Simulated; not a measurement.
# Timings for SnH6O4: BLYP and B3LYP

SnH6O4 has 11 atoms, and is taken here as neutral and with spin multiplicity 1. A geometry optimisation at the B3LYP-D4/def2-SVP level (112 basis functions) finished in 28 s, on 4 threads of an Arm Neoverse V1. Every run below took under a minute.

Neighbour distances at the start: Sn–O 1.97 to 2.00 Å, Sn–H 1.73 Å, O–H 0.97 to 0.99 Å. No bond of normal length joins SnH4O3 and H2O, which come within 1.87 Å. Geometry optimisation, computed with an electronic-structure code. Settings: def2-SVP (112 functions); core potential. B3LYP-D4 took 28 s on 4 threads of an Arm Neoverse V1. Result: energy −518.68012 hartree, dipole 3.08 D.

Neighbour distances at the start: Sn–O 2.01 to 2.02 Å, Sn–H 1.71 Å, O–H 0.98 to 0.99 Å. No bond of normal length joins SnH4O3 and H2O, which come within 1.93 Å. Geometry optimisation, computed with an electronic-structure code. Settings: def2-SVP (112 functions); core potential. BLYP-D4 took 58 s on 2 threads of an Intel Xeon Platinum 8488C (Sapphire Rapids). Result: energy −518.49742 hartree, dipole 1.41 D.

The B3LYP-D4 run was launched with `dft run input.yaml --threads 4 --pin off --max-ram 5120MiB --backend cpu --events-out ev --progress --plain --runs-dir out`.

Each time is the wall time of a single run on a shared host, where other jobs can slow it. The times of the program are those of a development build of December 2026. Unless noted, its times include a search for a lower state from other starts. The results hold for the settings shown, and need not be converged.
